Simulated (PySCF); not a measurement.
# Timings for C2H8BFS: PBE, B3LYP and more

C2H8BFS (SMILES [BH3-][S+](C)CF) has 13 atoms, and is taken here as neutral and with spin multiplicity 1. An NMR calculation at the B3LYP/pcSseg-2 level (299 basis functions) needed 39 s in PySCF, on 1 thread of an Arm Neoverse V2. Every run below took under five minutes.

Neighbour distances include: C–S 1.80 to 1.81 Å, B–S 1.95 Å, C–F 1.35 Å, C–H 1.10 Å. NMR calculations, run with PySCF 2.14.0 (with in-house routines). Settings: pcSseg-2 (299 functions); density fitting. Each one ran with 1 thread of an Arm Neoverse V2.

| Method | Mean C shielding (ppm) | Mean H shielding (ppm) | HOMO–LUMO gap (eV) | Wall time |
| --- | --- | --- | --- | --- |
| B97-D | 114.4 | 28.68 | 6.07 | 49 s |
| PBE | 113.6 | 28.46 | 5.97 | 50 s |
| B3LYP | 115.3 | 28.72 | 7.76 | 39 s |
| LC-ωPBE | 127.2 | 28.68 | 13.09 | 67 s |
| PBE0 | 121.7 | 28.59 | 8.21 | 44 s |

At the same numerical settings on the same kind of machine, B3LYP took about 0.79 times as long as PBE. A ratio under one can come from fewer iterations or a quieter host. No ratio to PBE is drawn for LC-ωPBE or PBE0, because of possibly different loads on the hosts.

Times are wall-clock times, each measured once on a shared host, where other jobs can slow it. The results hold for the settings shown, and need not be converged.
